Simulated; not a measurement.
# Cu31BO16: results and run times by method

The system is a supercell of composition Cu31BO16 with a charge of +2 per cell. A run at the HSE06 level (48 atoms, 1×1×1 shifted k mesh) finished in 16 s, on one NVIDIA GB200 GPU and 8 threads of an Arm Neoverse V2.

Cell: 48 atoms, edges of 8.445 Å, angles of 90°, 12.55 Å³ per atom. Single point with forces, populations and analysis of states, run with an electronic-structure code. Settings: plane waves to 420 eV with PAW; a 1×1×1 shifted k mesh; no spin polarisation; symmetry off. HSE06 took 16 s on one NVIDIA GB200 GPU and 8 threads of an Arm Neoverse V2. Result: gap 1.22 eV, largest force 1.213 eV/Å.

At one k point in this cell, the results of HSE06 may be off. The forces show that the atoms are well away from equilibrium.

Starting cell: 48 atoms, edges of 8.445 Å, angles of 90°, 12.55 Å³ per atom. Its atoms' positions may differ from those above. Relaxation of the atoms, run with an electronic-structure code. Further output: populations. Settings: plane waves to 420 eV with PAW; a 1×1×1 shifted k mesh; no spin polarisation; symmetry off. PBEsol took 7.8 s on one NVIDIA GB200 GPU and 8 threads of an Arm Neoverse V2. Result: gap 0.38 eV.

The HSE06 run was launched with `dft run in.yaml --threads 8 --pin off --max-ram 118750MiB --runs-dir r --events-out ev --progress --plain --backend cuda --devices 0, --max-vram 170GiB`.

Times are wall-clock times, each measured once on a shared host, where other jobs can slow it. Other jobs may have used the GPU too. The program was a development build of December 2026, and later builds may differ in speed. Gaps lie between the cell's highest filled and lowest empty level on the k mesh. The 1×1×1 mesh is coarse, and a denser one would cost more. Results belong to these settings; their convergence is not shown here.
